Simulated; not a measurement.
# The cost of calculations on NiSi47C48

The system is a supercell of composition NiSi47C48. A run at the HSE06 level (96 atoms, 1×1×1 shifted k mesh) finished in 86 s, on one NVIDIA H100 GPU and 2 threads of an AMD EPYC 7R13 (Zen 3). Every run below took under five minutes.

Cell: 96 atoms, edges of 9.234, 10.663 and 10.076 Å, angles of 90°, 10.33 Å³ per atom. Single point with forces, populations and analysis of states, computed with an electronic-structure code. Settings: plane waves to 420 eV with PAW; a 1×1×1 shifted k mesh; no spin polarisation; symmetry off. HSE06 took 86 s on one NVIDIA H100 GPU and 2 threads of an AMD EPYC 7R13 (Zen 3). Result: largest force 0.162 eV/Å.

At one k point in this cell, the results of HSE06 may be off.

Starting cell: 96 atoms, edges of 9.234, 10.663 and 10.076 Å, angles of 90°, 10.33 Å³ per atom. Its atoms' positions may differ from those above. Relaxation of the atoms, run with an electronic-structure code. Further output: populations. Settings: plane waves to 420 eV with PAW; a 1×1×1 shifted k mesh; spin-polarised; symmetry off. PBEsol took 41 s on one NVIDIA H100 GPU and 2 threads of an AMD EPYC 7R13 (Zen 3). Result: gap 0.16 eV, net moment 2.00 μB.

The HSE06 run was launched with `dft run in.yaml --threads 2 --pin off --max-ram 30400MiB --runs-dir r --events-out ev --progress --plain --backend cuda --devices 0, --max-vram 18GiB`.

Each time is the wall time of a single run on a shared host, where other jobs can slow it. Other jobs may have used the GPU too. The times of the program are those of a development build of December 2026. With spin, its times can include a search for a lower state. Gaps lie between the cell's highest filled and lowest empty level on the k mesh. The results hold for the settings shown, and need not be converged.
